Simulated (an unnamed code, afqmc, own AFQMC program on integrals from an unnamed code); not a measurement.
Timings for CH2Ge: PBE, CCSDT(Q) and more

CH2Ge has 4 atoms, and is taken here as neutral and with spin multiplicity 1. A run at the CCSDT(Q)/cc-pVTZ level (101 basis functions) took 6.0 s in the unnamed code, on one NVIDIA H100 GPU and 2 threads of an AMD EPYC 7R13 (Zen 3).

Neighbour distances: Ge–C 1.83 Å, Ge–H 1.53 Å. The geometry need not be a minimum. Single points, computed with the unnamed code.

Method          Basis                       Energy (hartree)  Correlation energy (hartree)  Wall time  Hardware                                               Notes
LDA             cc-pVTZ (101 functions)     −2112.59238       –                             8.5 s      1 thread, AMD EPYC 7R13 (Zen 3)                        unrestricted
PBE             cc-pVTZ (101 functions)     −2115.76720       –                             18 s       1 thread, AMD EPYC 7R13 (Zen 3)                        unrestricted
r²SCAN          cc-pVTZ (101 functions)     −2116.10275       –                             39 s       1 thread, AMD EPYC 7R13 (Zen 3)                        unrestricted
HF              cc-pVTZ (101 functions)     −2114.25085       –                             16 s       1 thread, AMD EPYC 7R13 (Zen 3)                        unrestricted
B3LYP           cc-pVTZ (101 functions)     −2116.18765       –                             14 s       1 thread, AMD EPYC 7R13 (Zen 3)                        unrestricted
PBE0            cc-pVTZ (101 functions)     −2115.81930       –                             15 s       1 thread, AMD EPYC 7R13 (Zen 3)                        unrestricted
ωB97M-V         cc-pVTZ (101 functions)     −2115.99776       –                             22 s       1 thread, AMD EPYC 7R13 (Zen 3)                        unrestricted
B2PLYP          cc-pVTZ (101 functions)     −2115.68443       –                             29 s       1 thread, AMD EPYC 7R13 (Zen 3)                        15 frozen orbitals; unrestricted
MP2             cc-pVDZ (51 functions)      −2114.32599       −0.15655                      7.0 s      1 thread, Intel Xeon Platinum 8488C (Sapphire Rapids)  15 frozen orbitals; unrestricted
RPA@PBE         cc-pVTZ (101 functions)     −2114.65290       −0.45661                      30 s       1 thread, AMD EPYC 7R13 (Zen 3)                        15 frozen orbitals; unrestricted
SC-NEVPT2(2,2)  cc-pVTZ (101 functions)     −2114.47241       –                             1.9 s      1 × NVIDIA H100 + 2 threads, AMD EPYC 7R13 (Zen 3)     frozen core
CCSD(T)         cc-pVTZ (101 functions)     −2114.51906       −0.28856                      3.3 s      1 thread, AMD EPYC 7R13 (Zen 3)                        15 frozen orbitals
CCSD(T)         def2-QZVPP (206 functions)  −2114.53755       −0.30110                      7.5 s      1 × NVIDIA H100 + 2 threads, AMD EPYC 7R13 (Zen 3)     15 frozen orbitals
CCSDT(Q)        cc-pVTZ (101 functions)     −2114.52175       −0.29125                      6.0 s      1 × NVIDIA H100 + 2 threads, AMD EPYC 7R13 (Zen 3)     15 frozen orbitals

No ratio to PBE/cc-pVTZ is drawn for the higher levels, because of different hardware or settings or searches for a lower state. ⟨S²⟩ of the unrestricted determinant reaches 1.16, against 0.00 for a pure spin state. CCSDT(Q)/cc-pVTZ lies 2.69 millihartree below CCSD(T)/cc-pVTZ.

The geometry is the same as above. Single point, run with afqmc (an in-house AFQMC program). Settings: cc-pVDZ (51 functions); 10 correlated electrons; integrals made beforehand. AFQMC/CISD (phaseless, with the CISD trial state; statistical error 0.65 millihartree) result: energy −2114.39742 hartree.

The CCSDT(Q)/cc-pVTZ run was launched with:
    dft run in.yaml --threads 2 --pin off --events-out ev --progress --plain --max-ram 16896MiB --backend cuda --devices 0, --max-vram 18GiB

Times are wall-clock times, each measured once on a shared host, where other jobs can slow it. Other jobs may have used the GPU too. The times of the unnamed code are those of a development build of December 2026. Unless noted, its times include a search for a lower state from other starts. Results belong to these settings; their convergence is not shown here.
